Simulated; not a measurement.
# What HF and r²SCAN cost for Al2HO2F

Al2HO2F (SMILES [OH][Al]1[O][Al]1[F]) has 6 atoms, and is taken here as neutral and with spin multiplicity 1. A run at the r²SCAN-D4/def2-SVP level (83 basis functions) needed 1.2 s, on 1 thread of an Intel Xeon 6975P-C (Granite Rapids). Every run below took under ten seconds.

Neighbour distances: Al–Al 2.47 Å, Al–F 1.66 Å, Al–O 1.64 to 1.71 Å, O–H 0.95 Å. Single points, computed with an electronic-structure code. Each run used 1 thread of an Intel Xeon 6975P-C (Granite Rapids).

| Method | Basis | Energy (hartree) | HOMO–LUMO gap (eV) | Wall time | Notes |
| --- | --- | --- | --- | --- | --- |
| r²SCAN-D4 | def2-SVP (83 functions) | −735.40976 | 3.32 | 1.2 s | no search from other starts |
| HF | STO-3G (34 functions) | −724.27198 | – | 0.14 s |  |

No cost ratio is given, since the runs differ in settings.

The r²SCAN-D4/def2-SVP run was launched with `dft run input.yaml --threads 1 --pin off --max-ram 2610MiB --events-out events.jsonl --progress --plain --runs-dir runs`.

Each time is the wall time of a single run on a shared host, where other jobs can slow it. The program was a development build of December 2026, and later builds may differ in speed. Unless noted, its times include a search for a lower state from other starts. Results belong to these settings; their convergence is not shown here.
